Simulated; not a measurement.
# CH4CdO2: results and run times by method

CH4CdO2 has 8 atoms, and is taken here with a charge of +1 and with spin multiplicity 2. A run at the PBE0/def2-TZVPD level (193 basis functions) finished in 17 s, on 2 threads of an Arm Neoverse V2.

Neighbour distances: Cd–O 1.96 Å, C–O 1.39 Å, O–H 0.96 Å, C–H 1.11 Å. Single point, computed with an electronic-structure code. Settings: def2-TZVPD (193 functions); unrestricted; core potential. PBE0 took 17 s on 2 threads of an Arm Neoverse V2. Result: energy −358.23222 hartree.

Another geometry was used too. Neighbour distances: Cd–O 2.06 Å, C–O 1.47 Å, O–H 1.01 Å, C–H 1.15 Å. The geometry need not be a minimum. Single point with forces, run with an electronic-structure code. Settings: def2-mTZVPP (120 functions); unrestricted; core potential. HSE06-D4 took 9.0 s on 4 threads of an Arm Neoverse V2. Result: energy −358.20633 hartree.

The PBE0/def2-TZVPD run was launched with `dft run input.yaml --threads 2 --pin off --max-ram 5220MiB --events-out events.jsonl --progress --plain --runs-dir runs`.

Each time is the wall time of a single run on a host shared with other jobs, which makes it rough. The program was a development build of December 2026, and later builds may differ in speed. Unless noted, its times include a search for a lower state from other starts. Results belong to these settings; their convergence is not shown here.
